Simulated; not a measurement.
# Timings for CH3BrSn: ωB97X and PBE0

CH3BrSn has 6 atoms, and is taken here with a charge of +1 and with spin multiplicity 2. A run at the PBE0/def2-TZVPD level (177 basis functions) needed 22 s, on 1 thread of an Arm Neoverse V1. Every run below took under a minute.

Neighbour distances: Sn–Br 2.55 Å, Sn–C 2.20 Å, C–H 1.10 Å. Single point, run with an electronic-structure code. Settings: def2-TZVPD (177 functions); unrestricted; core potential. PBE0 took 22 s on 1 thread of an Arm Neoverse V1. Result: energy −2827.77620 hartree.

Another geometry was used too. Neighbour distances: Sn–Br 2.54 Å, Sn–C 2.18 Å, C–H 1.09 Å. Single point with forces, run with an electronic-structure code. Settings: x2c-SVPall (97 functions); unrestricted. ωB97X took 28 s on 1 thread of an Arm Neoverse V2. Result: energy −8821.66278 hartree.

The PBE0/def2-TZVPD run was launched with `dft run input.yaml --threads 1 --pin off --max-ram 2610MiB --events-out events.jsonl --progress --plain --runs-dir runs`.

Times are wall-clock times, each measured once on a shared host, where other jobs can slow it. The program was a development build of December 2026, and later builds may differ in speed. Unless noted, its times include a search for a lower state from other starts. Results belong to these settings; their convergence is not shown here.
